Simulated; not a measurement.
# The cost of calculations on HfPt3

HfPt3 has 4 atoms, and is taken here with a charge of −1 and with spin multiplicity 2. A run at the RPA@PBE/def2-TZVPD level (172 basis functions) needed 14 s, on 4 threads of an Arm Neoverse V2, building on an earlier run. Every run below took under a minute.

Neighbour distances: Pt–Pt 2.83 Å, Hf–Pt 2.37 to 2.42 Å. Single points, run with an electronic-structure code. Settings: def2-TZVPD (172 functions); unrestricted; no search from other starts; core potential; started from an earlier run. Each one ran with 4 threads of an Arm Neoverse V2.

| Method | Energy (hartree) | Correlation energy (hartree) | Wall time | Notes |
| --- | --- | --- | --- | --- |
| PBE-D4 | −406.43427 | – | 6.5 s |  |
| r²SCAN-D4 | −406.42508 | – | 14 s |  |
| HSE06-D4 | −406.18791 | – | 12 s |  |
| PBE0-D4 | −406.18704 | – | 11 s |  |
| ωB97X-V | −406.01439 | – | 26 s |  |
| PBE-QIDH | −405.55168 | – | 19 s | no frozen orbitals |
| MP2 | −404.57687 | −1.80041 | 30 s | no frozen orbitals |
| RPA@PBE | −404.89600 | −2.23230 | 14 s | no frozen orbitals |

No ratio to PBE-D4 is drawn for the higher levels, because of a start from an earlier run. ⟨S²⟩ of the unrestricted determinant reaches 0.97, against 0.75 for a pure spin state.

The RPA@PBE run was launched with `dft run in.yaml --threads 4 --pin off --events-out ev --progress --plain --max-ram 3916MiB`.

Each time is the wall time of a single run on a shared host, where other jobs can slow it. The program was a development build of December 2026, and later builds may differ in speed. The results hold for the settings shown, and need not be converged.
